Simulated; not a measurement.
Timings for GeS2: PBE and r²SCAN

The system is a crystal of composition GeS2. A relaxation of cell and atoms at the r²SCAN level (12 atoms, 6×6×2 k mesh) needed 4.0 min, on 2 threads of an Arm Neoverse V2. Every run below took under five minutes.

Starting cell: 12 atoms, space group P6_322, edges of 6.111, 6.111 and 10.393 Å, angles of 90°, 90° and 120°, 28.01 Å³ per atom. Relaxation of cell and atoms, computed with an electronic-structure code. Settings: plane waves to 500 eV with PAW; a 6×6×2 k mesh; no spin polarisation. r²SCAN took 4.0 min on 2 threads of an Arm Neoverse V2. Result: relaxed volume 31.01 Å³/atom, gap 0.59 eV.

Starting cell: 12 atoms, space group P6_322, edges of 6.163, 6.163 and 11.684 Å, angles of 90°, 90° and 120°, 32.03 Å³ per atom. Relaxation of cell and atoms, run with an electronic-structure code. Settings: plane waves to 420 eV with PAW; a 6×6×4 k mesh; no spin polarisation. PBE took 67 s on 2 threads of an Arm Neoverse V2. Result: relaxed volume 32.02 Å³/atom, gap 0.10 eV.

The r²SCAN run was launched with:
    dft run input.yaml --threads 2 --pin off --max-ram 5120MiB --backend cpu --events-out ev --progress --plain --runs-dir out

Each time is the wall time of a single run on a host shared with other jobs, which makes it rough. The program was a development build of December 2026, and later builds may differ in speed. Gaps are read on the k mesh, which can miss the band edges. Results belong to these settings; their convergence is not shown here.
